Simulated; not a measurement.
# How long does r²SCAN take for C4H8F?

C4H8F has 13 atoms, and is taken here with a charge of +1 and with spin multiplicity 1. A run at the r²SCAN-D4/def2-SVP level (110 basis functions) finished in 1.8 s, on 2 threads of an Intel Xeon at 2.7 GHz. Every run below took under ten seconds.

Neighbour distances: C–F 1.33 Å, C–C 1.43 to 1.86 Å, C–H 1.09 to 1.10 Å. Single points, run with an electronic-structure code. Hardware for each run: 2 threads of an Intel Xeon at 2.7 GHz.

| Method | Basis | Energy (hartree) | Wall time | Notes |
| --- | --- | --- | --- | --- |
| r²SCAN-D4 | def2-SVP (110 functions) | −256.40857 | 1.8 s | no search from other starts |
| HF | STO-3G (33 functions) | −252.02849 | 0.29 s |  |

No cost ratio is given, since the runs differ in settings.

The r²SCAN-D4/def2-SVP run was launched with `dft run input.yaml --threads 2 --pin off --max-ram 4350MiB --events-out events.jsonl --progress --plain --runs-dir runs`.

Each time is the wall time of a single run on a host shared with other jobs, which makes it rough. The program was a development build of December 2026, and later builds may differ in speed. Unless noted, its times include a search for a lower state from other starts. Results belong to these settings; their convergence is not shown here.
